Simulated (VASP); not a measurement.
# C32N at 2 levels of theory: results, times and hardware

The system is a supercell of composition C32N. A run at the r²SCAN-D3(BJ) level (33 atoms, 2×2×2 shifted k mesh) needed 7.7 min in VASP, on one NVIDIA H100 GPU and 1 MPI rank on an AMD EPYC 7R13 (Zen 3). Every run below took under ten minutes.

Cell: 33 atoms, edges of 6.613, 6.619 and 6.619 Å, angles of 96.3°, 8.61 Å³ per atom. Single points with forces, stress and populations, run with VASP 6.6.1. Settings: plane waves to 520 eV with PAW (C, N); a 2×2×2 shifted k mesh; spin-polarised.

| Method | Gap (eV) | Pressure (GPa) | Largest force (eV/Å) | Net moment (μB) | Wall time | Hardware | Notes |
| --- | --- | --- | --- | --- | --- | --- | --- |
| PBE-D3(BJ) | 0.08 | 3.7 | 0.189 | 1.00 | 3.8 min | 1 MPI rank, Intel Xeon Platinum 8559C (Emerald Rapids) | also fields on a grid |
| r²SCAN-D3(BJ) | 0.53 | 0.6 | 0.137 | 1.00 | 7.7 min | 1 × NVIDIA H100 + 1 MPI rank, AMD EPYC 7R13 (Zen 3) |  |

No cost ratio is given, since the runs differ in hardware and settings. From PBE-D3(BJ) to r²SCAN-D3(BJ) the gap goes from 0.08 to 0.53 eV. The time of r²SCAN-D3(BJ) includes a first step with PBE, which took 3.3 min. A busy host probably lengthened the run of r²SCAN-D3(BJ).

Each step of the r²SCAN-D3(BJ) run was launched with `mpirun -np 1 vasp_std > vasp.out`.

Times are wall-clock times, each measured once on a shared host, where other jobs can slow it. Other jobs may have used the GPU too. Gaps lie between the cell's highest filled and lowest empty level on the k mesh. The results hold for the settings shown, and need not be converged.
